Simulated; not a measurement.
# The cost of calculations on Pb2S5

Pb2S5 has 7 atoms, and is taken here with a charge of −1 and with spin multiplicity 2. A run at the MP2/def2-SVPD level (199 basis functions) needed 38 s, on 4 threads of an AMD EPYC 7571, building on an earlier run. Every run below took under a minute.

Neighbour distances: Pb–Pb 3.64 Å, Pb–S 2.56 to 2.79 Å, S–S 2.02 to 2.08 Å. Single points, computed with an electronic-structure code. Settings: unrestricted; no search from other starts; core potential; started from an earlier run. Hardware for each run: 4 threads of an AMD EPYC 7571.

| Method | Basis | Energy (hartree) | Correlation energy (hartree) | Wall time | Notes |
| --- | --- | --- | --- | --- | --- |
| LDA | def2-SVP (142 functions) | −2369.00991 | – | 3.8 s |  |
| revPBE-D4 | def2-SVP (142 functions) | −2376.17858 | – | 9.0 s |  |
| r²SCAN-D4 | def2-SVP (142 functions) | −2376.40887 | – | 25 s |  |
| PBE0-D4 | def2-SVP (142 functions) | −2375.66188 | – | 15 s |  |
| MP2 | def2-SVPD (199 functions) | −2371.83013 | −0.89889 | 38 s | 33 frozen orbitals |

No ratio to LDA/def2-SVP is drawn for r²SCAN-D4/def2-SVP, PBE0-D4/def2-SVP or MP2/def2-SVPD, because of different settings or a start from an earlier run.

The MP2/def2-SVPD run was launched with `dft run in.yaml --threads 4 --pin off --events-out ev --progress --plain --max-ram 4787MiB`.

Each time is the wall time of a single run on a shared host, where other jobs can slow it. The program was a development build of December 2026, and later builds may differ in speed. Results belong to these settings; their convergence is not shown here.
